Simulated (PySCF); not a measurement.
# Timings for C5F3O2: ωB97X-D and PBE0

C5F3O2 (SMILES O=C([O-])C#CC(F)=C(F)F) has 10 atoms, and is taken here with a charge of −1 and with spin multiplicity 1. An NMR calculation at the PBE0/pcSseg-1 level (170 basis functions) needed 19 s in PySCF, on 1 thread of an Arm Neoverse V1. Every run below took under a minute.

Neighbour distances: C–F 1.34 to 1.36 Å, C–O 1.22 to 1.23 Å, C–C 1.21 to 1.54 Å. NMR calculations with field gradients, computed with PySCF 2.14.0 (with in-house routines). Settings: density fitting. Hardware for each run: 1 thread of an Arm Neoverse V1.
- PBE0 (pcSseg-1, 170 functions): 19 s; mean C shielding 56.7 ppm, HOMO–LUMO gap 5.02 eV
- ωB97X-D (aug-cc-pVDZ, 230 functions): 42 s; mean C shielding 74.5 ppm, HOMO–LUMO gap 8.21 eV

No cost ratio is given, since the runs differ in settings.

Each time is the wall time of a single run on a shared host, where other jobs can slow it. The results hold for the settings shown, and need not be converged.
